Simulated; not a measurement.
# How long does RPA@PBE take for PdAu3?

PdAu3 has 4 atoms, and is taken here as neutral and with spin multiplicity 4, which need not be its ground state. A run at the RPA@PBE/def2-TZVP level (160 basis functions) needed 13 s, on 4 threads of an Arm Neoverse V2, building on an earlier run.

Neighbour distances: Au–Au 2.73 Å, Pd–Au 2.55 to 2.78 Å. Single points, run with an electronic-structure code. Settings: def2-TZVP (160 functions); unrestricted; no search from other starts; core potential; started from an earlier run. Hardware for each run: 4 threads of an Arm Neoverse V2.

| Method | Energy (hartree) | Correlation energy (hartree) | Wall time | Notes |
| --- | --- | --- | --- | --- |
| PBE-D4 | −535.30471 | – | 7.0 s |  |
| revPBE-D4 | −535.48168 | – | 7.0 s |  |
| B97M-V | −535.09038 | – | 66 s |  |
| r²SCAN-D4 | −535.36758 | – | 31 s |  |
| HF | −531.43671 | – | 6.0 s |  |
| CAM-B3LYP-D4 | −534.94084 | – | 25 s |  |
| PBE0-D4 | −535.11146 | – | 15 s |  |
| PBE-QIDH | −534.40110 | – | 20 s | no frozen orbitals |
| MP2 | −533.18957 | −1.75285 | 7.5 s | no frozen orbitals |
| RPA@PBE | −533.59444 | −2.32302 | 13 s | no frozen orbitals |

No ratio to PBE-D4 is drawn for the higher levels, because of a start from an earlier run.

The RPA@PBE run was launched with `dft run in.yaml --threads 4 --pin off --events-out ev --progress --plain --max-ram 3916MiB`.

Each time is the wall time of a single run on a shared host, where other jobs can slow it. The program was a development build of December 2026, and later builds may differ in speed. Results belong to these settings; their convergence is not shown here.
